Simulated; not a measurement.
How long does r²SCAN take for C4H6N2Se?

C4H6N2Se (SMILES CNc1cn[se]c1) has 13 atoms, and is taken here as neutral and with spin multiplicity 1. A run at the r²SCAN-D4/def2-SVP level (146 basis functions) needed 2.2 s, on 4 threads of an Arm Neoverse V1.

Neighbour distances include: N–Se 1.78 Å, C–Se 1.85 Å, C–N 1.30 to 1.44 Å, C–C 1.37 to 1.43 Å. Single points, computed with an electronic-structure code. Hardware for each run: 4 threads of an Arm Neoverse V1.

Method     Basis                     Energy (hartree)  Wall time  Notes
r²SCAN-D4  def2-SVP (146 functions)  −2666.41695       2.2 s      no search from other starts
HF         STO-3G (54 functions)     −2634.09959       0.28 s

No ratio is drawn from the two times, since the runs differ in settings.

The r²SCAN-D4/def2-SVP run was launched with:
    dft run input.yaml --threads 4 --pin off --max-ram 7830MiB --events-out events.jsonl --progress --plain --runs-dir runs

Times are wall-clock times, each measured once on a host shared with other jobs, which makes it rough. The program was a development build of December 2026, and later builds may differ in speed. Unless noted, its times include a search for a lower state from other starts. The results hold for the settings shown, and need not be converged.
